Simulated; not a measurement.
# The cost of calculations on C3H8AlBO

C3H8AlBO has 14 atoms, and is taken here as neutral and with spin multiplicity 1. A run at the CCSD(T)/def2-SVP level (128 basis functions) needed 8.4 s, on 2 threads of an Intel Xeon 6975P-C (Granite Rapids). Every run below took under ten seconds.

Neighbour distances include: Al–O 1.72 Å, Al–C 1.97 Å, C–O 1.35 Å, C–C 1.34 Å. Single points, run with an electronic-structure code. Each run used 2 threads of an Intel Xeon 6975P-C (Granite Rapids).

| Method | Basis | Energy (hartree) | Correlation energy (hartree) | Wall time | Notes |
| --- | --- | --- | --- | --- | --- |
| MP2 | def2-TZVPP (309 functions) | −460.74946 | −0.91127 | 6.6 s | 10 frozen orbitals |
| CCSD(T) | def2-SVP (128 functions) | −460.32813 | −0.82505 | 8.4 s | 10 frozen orbitals |

No cost ratio is given, since the runs differ in settings.

The CCSD(T)/def2-SVP run was launched with `dft run input.yaml --threads 2 --pin off --max-ram 5220MiB --events-out events.jsonl --progress --plain --runs-dir runs`.

Each time is the wall time of a single run on a shared host, where other jobs can slow it. The times of the program are those of a development build of December 2026. Unless noted, its times include a search for a lower state from other starts. The results hold for the settings shown, and need not be converged.
